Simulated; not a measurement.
# How long does r²SCAN take for MgSc?

The system is a crystal of composition MgSc. A relaxation of cell and atoms at the r²SCAN level (2 atoms, 16×16×14 k mesh) finished in 2.9 min, on 1 thread of a virtual AMD Turin (Zen 5). Every run below took under five minutes.

Starting cell: 2 atoms, space group P4/mmm, edges of 3.312, 3.312 and 4.342 Å, angles of 90°, 23.82 Å³ per atom. Relaxations of cell and atoms, computed with an electronic-structure code. Settings: a 16×16×14 k mesh; no spin polarisation.

| Method | Basis | Relaxed volume (Å³/atom) | Gap (eV) | Wall time | Hardware |
| --- | --- | --- | --- | --- | --- |
| PBE | PAW, 420 eV | 23.29 | none | 3.3 min | 1 thread, Arm Neoverse V1 |
| r²SCAN | PAW, 500 eV | 23.29 | none | 2.9 min | 1 thread, virtual AMD Turin (Zen 5) |

No ratio is drawn from the two times, since the runs differ in hardware and settings.

The r²SCAN run was launched with `dft run input.yaml --threads 1 --pin off --max-ram 3072MiB --backend cpu --events-out ev --progress --plain --runs-dir out`.

Times are wall-clock times, each measured once on a shared host, where other jobs can slow it. The times of the program are those of a development build of December 2026. The results hold for the settings shown, and need not be converged.
